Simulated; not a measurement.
# Timings for CH2OS2: PBE, CCSD(T) and more

CH2OS2 (SMILES O=C=S.S) has 6 atoms, and is taken here as neutral and with spin multiplicity 1. A run at the CCSD(T)/def2-TZVPPD level (213 basis functions) needed 48 s, on 4 threads of an Arm Neoverse V1. Every run below took under a minute.

Neighbour distances: C–S 1.56 Å, C–O 1.15 Å, S–H 1.34 Å. No bond of normal length joins H2S and COS, which come within 2.99 Å. Single points, run with an electronic-structure code. Hardware for each run: 4 threads of an Arm Neoverse V1.

| Method | Basis | Energy (hartree) | Correlation energy (hartree) | HOMO–LUMO gap (eV) | Wall time | Notes |
| --- | --- | --- | --- | --- | --- | --- |
| BLYP-D4 | def2-TZVPPD (213 functions) | −911.00460 | – | – | 1.6 s |  |
| PBE-D4 | def2-TZVPPD (213 functions) | −910.55220 | – | – | 1.4 s |  |
| B97M-V | def2-TZVPPD (213 functions) | −910.78746 | – | – | 5.5 s |  |
| r²SCAN-D4 | def2-TZVPPD (213 functions) | −910.89950 | – | – | 2.9 s |  |
| HF | STO-3G (30 functions) | −898.71427 | – | – | 0.10 s |  |
| B3LYP-D4 | def2-TZVPPD (213 functions) | −911.05428 | – | – | 2.3 s |  |
| PBE0-D4 | def2-TZVPPD (213 functions) | −910.60584 | – | 6.70 | 2.4 s |  |
| ωB97M-V | def2-TZVPPD (213 functions) | −910.93042 | – | – | 6.0 s |  |
| B2PLYP | def2-TZVPPD (213 functions) | −910.68159 | – | – | 3.5 s | 12 frozen orbitals |
| MP2 | def2-QZVPPD (353 functions) | −909.87155 | −0.79665 | – | 9.0 s | 12 frozen orbitals |
| CCSD(T) | def2-TZVPPD (213 functions) | −909.85693 | −0.80819 | – | 48 s | 12 frozen orbitals |

At the same numerical settings on the same kind of machine, ωB97M-V/def2-TZVPPD took about 4.1 times as long as PBE-D4/def2-TZVPPD, B2PLYP/def2-TZVPPD about 2.4 times and CCSD(T)/def2-TZVPPD about 33 times. No ratio to PBE-D4/def2-TZVPPD is drawn for MP2/def2-QZVPPD, since the runs differ in settings.

The CCSD(T)/def2-TZVPPD run was launched with `dft run in.yaml --threads 4 --pin off --events-out ev --progress --plain --max-ram 9574MiB`.

Each time is the wall time of a single run on a host shared with other jobs, which makes it rough. The program was a development build of December 2026, and later builds may differ in speed. Unless noted, its times include a search for a lower state from other starts. The results hold for the settings shown, and need not be converged.
